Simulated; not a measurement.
What PBE and CCSD(T) cost for PtS2

PtS2 has 3 atoms, and is taken here with a charge of −1 and with spin multiplicity 4, which need not be its ground state. A run at the CCSD(T)/def2-TZVPPD level (161 basis functions) finished in 29 s, on 4 threads of an Arm Neoverse V1, building on an earlier run. Every run below took under a minute.

Neighbour distances: Pt–S 2.17 Å. Single points, computed with an electronic-structure code. Settings: unrestricted; no search from other starts; core potential; started from an earlier run. Each one ran with 4 threads of an Arm Neoverse V1.

Method      Basis                        Energy (hartree)  Correlation energy (hartree)  Wall time  Notes
PBE-D4      def2-TZVPD (135 functions)   −915.58158        –                             1.9 s
revPBE-D4   def2-TZVPD (135 functions)   −915.81952        –                             2.0 s
B97M-V      def2-TZVPD (135 functions)   −915.63005        –                             9.5 s
r²SCAN-D4   def2-TZVPD (135 functions)   −915.86681        –                             10 s
HSE06-D4    def2-TZVPD (135 functions)   −915.55555        –                             6.0 s
PBE0-D4     def2-TZVPD (135 functions)   −915.56964        –                             6.5 s
r²SCANh-D4  def2-TZVPD (135 functions)   −915.83053        –                             12 s
PBE-QIDH    def2-TZVPD (135 functions)   −915.19782        –                             17 s       10 frozen orbitals
MP2         def2-TZVPD (135 functions)   −914.34704        −0.76619                      4.0 s      10 frozen orbitals
RPA@PBE     def2-TZVPD (135 functions)   −914.67180        −1.17201                      3.1 s      10 frozen orbitals
CCSD(T)     def2-TZVPPD (161 functions)  −914.56008        −0.97598                      29 s       10 frozen orbitals

No ratio to PBE-D4/def2-TZVPD is drawn for the higher levels, because of different settings or a start from an earlier run. The T1 diagnostic reaches 0.050, so coupled cluster is less dependable here than usual.

The CCSD(T)/def2-TZVPPD run was launched with:
    dft run in.yaml --threads 4 --pin off --events-out ev --progress --plain --max-ram 3916MiB

Each time is the wall time of a single run on a shared host, where other jobs can slow it. The times of the program are those of a development build of December 2026. Results belong to these settings; their convergence is not shown here.
